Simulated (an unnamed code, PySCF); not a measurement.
# C2H7FGeO: results and run times by method

C2H7FGeO (SMILES CC[O][GeH2][F]) has 12 atoms, and is taken here as neutral and with spin multiplicity 1. A run at the CCSD(T)/def2-SVP level (123 basis functions) took 22 s in the unnamed code, on 2 threads of an Arm Neoverse V2.

Neighbour distances include: Ge–F 1.75 Å, Ge–O 1.77 Å, C–O 1.42 Å, C–C 1.52 Å. Single points, run with the unnamed code. Hardware for each run: 2 threads of an Arm Neoverse V2.
- MP2 (def2-TZVPP, 270 functions; 13 frozen orbitals): 6.6 s; energy −2330.73917 hartree, correlation energy −1.09493 hartree
- CCSD(T) (def2-SVP, 123 functions; 13 frozen orbitals): 22 s; energy −2330.01709 hartree, correlation energy −0.94889 hartree

No ratio is drawn from the two times, since the runs differ in settings.

Another geometry was used too. Neighbour distances include: Ge–F 1.74 Å, Ge–O 1.76 Å, C–O 1.41 Å, C–C 1.51 Å. Single point, run with PySCF 2.14.0 (with in-house routines). Settings: ma-def2-SVP (143 functions); density fitting; continuum solvent, dichloromethane. PBE0-D3(BJ) result: energy −2331.57364 hartree, HOMO–LUMO gap 8.21 eV, dipole 2.53 D.

Another geometry was used too. Neighbour distances include: Ge–F 1.72 Å, Ge–O 1.72 Å, C–O 1.42 Å, C–C 1.52 Å. Single point, run with the unnamed code. Settings: def2-SVP (123 functions); no search from other starts. r²SCAN-D4 took 2.0 s on 2 threads of an Arm Neoverse V2. Result: energy −2331.93860 hartree.

The CCSD(T)/def2-SVP run was launched with `dft run input.yaml --threads 2 --pin off --max-ram 4350MiB --events-out events.jsonl --progress --plain --runs-dir runs`.

Each time is the wall time of a single run on a shared host, where other jobs can slow it. The unnamed code was a development build of December 2026, and later builds may differ in speed. Unless noted, its times include a search for a lower state from other starts. The results hold for the settings shown, and need not be converged.
